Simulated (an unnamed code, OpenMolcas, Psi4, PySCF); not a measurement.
C4H6 at 16 levels of theory: results, times and hardware

C4H6 (SMILES C=C=CC) has 10 atoms, and is taken here as neutral and with spin multiplicity 3, which need not be its ground state. A run at the CCSD(T)/cc-pVDZ level (86 basis functions) took 87 s in the unnamed code, on 1 thread of an Arm Neoverse V1.

Neighbour distances: C–C 1.30 to 1.50 Å, C–H 1.09 Å. Single points, run with the unnamed code. Settings: cc-pVDZ (86 functions); unrestricted. Hardware for each run: 1 thread of an Arm Neoverse V1.

Method    Energy (hartree)  Correlation energy (hartree)  Wall time  Notes
PBE       −155.58410        –                             19 s
SVWN5     −154.30822        –                             8.4 s
r²SCAN    −155.71222        –                             21 s
HF        −154.77111        –                             8.1 s
PBE0      −155.61022        –                             15 s
r²SCAN0   −155.69916        –                             20 s
ωB97M-V   −155.70742        –                             91 s
PBE-QIDH  −155.54124        –                             19 s       4 frozen orbitals
MP2       −155.25394        −0.48283                      9.3 s      4 frozen orbitals
RPA@PBE0  −155.51198        −0.76257                      34 s       4 frozen orbitals
CCSD(T)   −155.33259        −0.56148                      87 s       4 frozen orbitals

No ratio to PBE is drawn for the higher levels, because of different settings or searches for a lower state. ⟨S²⟩ of the unrestricted determinant reaches 2.16, against 2.00 for a pure spin state. MP2 gives 86 % of the correlation energy of CCSD(T).

The geometry is the same as above. Single points, computed with Psi4 1.11. Settings: cc-pVDZ (86 functions); unrestricted.

Method      Energy (hartree)  Correlation energy (hartree)  Dipole (D)  Hardware                                       Notes
PBE         −155.58410        –                             1.21        1 thread, AMD EPYC 9R45 (Zen 5)                also forces
r²SCAN      −155.69873        –                             0.80        1 thread, Intel Xeon 6975P-C (Granite Rapids)
HF          −154.72779        –                             2.55        1 thread, Intel Xeon 6975P-C (Granite Rapids)  also forces
B3LYP       −155.80403        –                             0.40        1 thread, Intel Xeon 6975P-C (Granite Rapids)  also forces
DSD-PBEP86  −155.40337        –                             –           1 thread, AMD EPYC 7B13 (Zen 3)                4 frozen orbitals; density fitting for correlation
MP2         −155.21907        −0.49128                      –           1 thread, Intel Xeon 6975P-C (Granite Rapids)  4 frozen orbitals
MP3         −155.26535        −0.53756                      –           1 thread, AMD EPYC 7B13 (Zen 3)                4 frozen orbitals
CCSD        −155.27404        −0.54625                      –           1 thread, Intel Xeon 6975P-C (Granite Rapids)  4 frozen orbitals

MP2 gives 90 % of the correlation energy of CCSD.

The geometry is the same as above. Single points, run with PySCF 2.14.0. Settings: cc-pVDZ (86 functions); unrestricted.

Method  Energy (hartree)  Dipole (D)  Hardware                   Notes
PBE     −155.58410        1.21        1 thread, Arm Neoverse V2
r²SCAN  −155.69871        0.80        1 thread, Arm Neoverse V2
B3LYP   −155.77931        2.08        1 thread, Arm Neoverse V2
B2PLYP  −155.58209        –           1 thread, Arm Neoverse V1  4 frozen orbitals

The geometry is the same as above. Single points, computed with OpenMolcas 26.06. Settings: cc-pVDZ (86 functions). Hardware for each run: 1 thread of an Arm Neoverse V2.

Method   Energy (hartree)  Dipole (D)  Notes
PBE      −155.58410        1.21        unrestricted
r²SCAN   −155.71223        1.15        unrestricted
HF       −154.77040        0.85        unrestricted
PBE0     −155.61217        1.10        unrestricted
CCSD(T)  −155.33376        –           4 frozen orbitals; restricted open-shell

⟨S²⟩ of the unrestricted determinant reaches 2.16, against 2.00 for a pure spin state.

The CCSD(T) (unnamed code) run was launched with:
    dft run job.yaml --threads 1 --pin off --max-ram 3480MiB --events-out events.jsonl --progress --plain --runs-dir runs

Times are wall-clock times, each measured once on a shared host, where other jobs can slow it. The times of the unnamed code are those of a development build of December 2026. Unless noted, its times include a search for a lower state from other starts. Results belong to these settings; their convergence is not shown here.
